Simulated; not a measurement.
# How long does LC-ωPBE take for CH3OSbZn?

CH3OSbZn has 7 atoms, and is taken here as neutral and with spin multiplicity 3, which need not be its ground state. A run at the LC-ωPBE/def2-TZVP level (178 basis functions) took 2.5 s, on 4 threads of an Intel Xeon 6975P-C (Granite Rapids). Every run below took under ten seconds.

Neighbour distances: Sb–O 1.97 Å, C–Sb 1.95 Å, O–H 0.96 Å, C–H 1.08 to 1.09 Å. No bond of normal length joins CH3OSb and Zn, which come within 3.14 Å. Single point, computed with an electronic-structure code. Settings: def2-mTZVPP (127 functions); unrestricted; core potential. RPBE-D3(BJ) took 2.0 s on 4 threads of an Intel Xeon 6975P-C (Granite Rapids). Result: energy −2134.75784 hartree.

Another geometry was used too. Neighbour distances: Sb–O 2.13 Å, C–Sb 2.24 Å, O–H 0.79 Å, C–H 1.00 to 1.13 Å. No bond of normal length joins CH3OSb and Zn, which come within 3.11 Å. The geometry need not be a minimum. Single point with forces, computed with an electronic-structure code. Settings: def2-TZVP (178 functions); unrestricted; core potential. LC-ωPBE took 2.5 s on 4 threads of an Intel Xeon 6975P-C (Granite Rapids). Result: energy −2134.39587 hartree, dipole 1.83 D.

The LC-ωPBE/def2-TZVP run was launched with `dft run in.yaml --threads 4 --pin off --events-out ev --progress --plain --max-ram 10444MiB`.

Times are wall-clock times, each measured once on a shared host, where other jobs can slow it. The times of the program are those of a development build of December 2026. Unless noted, its times include a search for a lower state from other starts. Results belong to these settings; their convergence is not shown here.
